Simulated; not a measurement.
AlSi2H4Cl: results and run times by method

AlSi2H4Cl has 8 atoms, and is taken here as neutral and with spin multiplicity 1. A run at the CCSD(T)/def2-SVP level (92 basis functions) needed 12 s, on 1 thread of an AMD EPYC (Zen 3).

Neighbour distances: Al–Cl 2.12 Å, Si–Si 2.45 Å, Al–Si 2.31 to 2.75 Å, Si–H 1.50 to 1.63 Å. Single points, computed with an electronic-structure code. Hardware for each run: 1 thread of an AMD EPYC (Zen 3).

Method   Basis                       Energy (hartree)  Correlation energy (hartree)  HOMO–LUMO gap (eV)  Dipole (D)  Wall time  Notes
PBE0     def2-TZVPD (211 functions)  −1283.57347       –                             5.04                0.42        35 s       also forces
MP2      def2-TZVPP (224 functions)  −1282.17123       −0.51489                      –                   –           21 s       20 frozen orbitals
CCSD(T)  def2-SVP (92 functions)     −1281.67568       −0.46667                      –                   –           12 s       20 frozen orbitals

No ratio to PBE0/def2-TZVPD is drawn for MP2/def2-TZVPP or CCSD(T)/def2-SVP, since the runs differ in settings.

The CCSD(T)/def2-SVP run was launched with:
    dft run input.yaml --threads 1 --pin off --max-ram 2610MiB --events-out events.jsonl --progress --plain --runs-dir runs

Each time is the wall time of a single run on a shared host, where other jobs can slow it. The program was a development build of December 2026, and later builds may differ in speed. Unless noted, its times include a search for a lower state from other starts. The results hold for the settings shown, and need not be converged.
